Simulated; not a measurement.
Ti2MoAl at 2 levels of theory: results, times and hardware

The system is a crystal of composition Ti2MoAl. A relaxation of cell and atoms at the r²SCAN level (4 atoms, 12×12×12 k mesh) needed 71 s, on 1 thread of an Arm Neoverse V1. Every run below took under five minutes.

Starting cell: 4 atoms, space group Fm-3m, edges of 4.482 Å, angles of 60°, 15.91 Å³ per atom. Relaxations of cell and atoms, computed with an electronic-structure code. Settings: a 12×12×12 k mesh; no spin polarisation. Each run used 1 thread of an Arm Neoverse V1.

Method  Basis        Relaxed volume (Å³/atom)  Gap (eV)  Wall time
PBE     PAW, 420 eV  16.03                     none      28 s
r²SCAN  PAW, 500 eV  15.88                     none      71 s

No ratio is drawn from the two times, since the runs differ in settings.

The r²SCAN run was launched with:
    dft run input.yaml --threads 1 --pin off --max-ram 2560MiB --backend cpu --events-out ev --progress --plain --runs-dir out

Times are wall-clock times, each measured once on a shared host, where other jobs can slow it. The times of the program are those of a development build of December 2026. The results hold for the settings shown, and need not be converged.
